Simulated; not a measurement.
# MgZn15O16: results and run times by method

The system is a periodic cell of composition MgZn15O16. A run at the r²SCAN level (32 atoms, 6×6×4 k mesh) needed 56 s, on 8 threads of an Arm Neoverse V2. Every run below took under five minutes.

Cell: 32 atoms, space group P3m1, edges of 6.465, 6.465 and 10.419 Å, angles of 90°, 90° and 120°, 11.78 Å³ per atom. Single points with forces, stress and bands on a path, run with an electronic-structure code. Settings: a 6×6×4 k mesh; no spin polarisation. Hardware for each run: 8 threads of an Arm Neoverse V2.

| Method | Basis | Gap (eV) | Pressure (GPa) | Largest force (eV/Å) | Wall time |
| --- | --- | --- | --- | --- | --- |
| PBEsol | PAW, 420 eV | 0.84 | 0.0 | 0.001 | 2.3 min |
| r²SCAN | PAW, 500 eV | 1.38 | 0.3 | 0.093 | 56 s |

No ratio is drawn from the two times, since the runs differ in settings.

The r²SCAN run was launched with `dft run input.yaml --threads 8 --pin off --max-ram 22528MiB --backend cpu --events-out ev --progress --plain --runs-dir out`.

Times are wall-clock times, each measured once on a shared host, where other jobs can slow it. The program was a development build of December 2026, and later builds may differ in speed. Gaps are read on the k mesh, which can miss the band edges. Results belong to these settings; their convergence is not shown here.
